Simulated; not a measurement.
# What HF and r²SCAN cost for LiAlGeNH7

LiAlGeNH7 has 11 atoms, and is taken here as neutral and with spin multiplicity 1. A run at the r²SCAN-D4/def2-SVP level (108 basis functions) finished in 2.5 s, on 2 threads of an Arm Neoverse V1. Every run below took under ten seconds.

Neighbour distances include: Al–Ge 2.82 Å, Ge–N 1.84 Å, Li–Ge 2.68 Å, Al–N 1.79 Å. Single points, run with an electronic-structure code. Each one ran with 2 threads of an Arm Neoverse V1.

| Method | Basis | Energy (hartree) | Wall time | Notes |
| --- | --- | --- | --- | --- |
| r²SCAN-D4 | def2-SVP (108 functions) | −2385.41528 | 2.5 s | no search from other starts |
| HF | STO-3G (44 functions) | −2355.97422 | 0.24 s |  |

No ratio is drawn from the two times, since the runs differ in settings.

The r²SCAN-D4/def2-SVP run was launched with `dft run input.yaml --threads 2 --pin off --max-ram 4350MiB --events-out events.jsonl --progress --plain --runs-dir runs`.

Times are wall-clock times, each measured once on a shared host, where other jobs can slow it. The program was a development build of December 2026, and later builds may differ in speed. Unless noted, its times include a search for a lower state from other starts. The results hold for the settings shown, and need not be converged.
